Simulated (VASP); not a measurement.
What PBE and PBE0 cost for CuGe12Te12

The system is a supercell of composition CuGe12Te12. A run at the PBE0 level (25 atoms, 1×1×1 k mesh) needed 8.5 min in VASP, with 4 MPI ranks on an Intel Xeon Platinum 8375C (Ice Lake). Every run below took under ten minutes.

Cell: 25 atoms, edges of 8.454, 8.454 and 10.941 Å, angles of 90°, 90° and 120°, 27.09 Å³ per atom. Single points with forces, stress and populations, computed with VASP 6.6.1. Settings: plane waves to 520 eV with PAW (Cu, Ge_d, Te); a 1×1×1 k mesh; spin-polarised; total moment held.

Method  Pressure (GPa)  Largest force (eV/Å)  Net moment (μB)  Wall time  Hardware                                             Notes
PBE     4.2             0.024                 1.00             2.1 min    1 × NVIDIA H100 + 1 MPI rank, AMD EPYC 7R13 (Zen 3)
PBE0    2.0             0.301                 1.00             8.5 min    4 MPI ranks, Intel Xeon Platinum 8375C (Ice Lake)    PRECFOCK = Fast

No cost ratio is given, since the runs differ in hardware and settings. The time of PBE0 includes a first step with PBE, which took 1.8 min. A busy host probably lengthened the run of PBE.

Each step of the PBE0 run was launched with:
    mpirun -np 4 vasp_gam > vasp.out

Times are wall-clock times, each measured once on a shared host, where other jobs can slow it. Other jobs may have used the GPU too. The 1×1×1 mesh is coarse, and a denser one would cost more. Results belong to these settings; their convergence is not shown here.
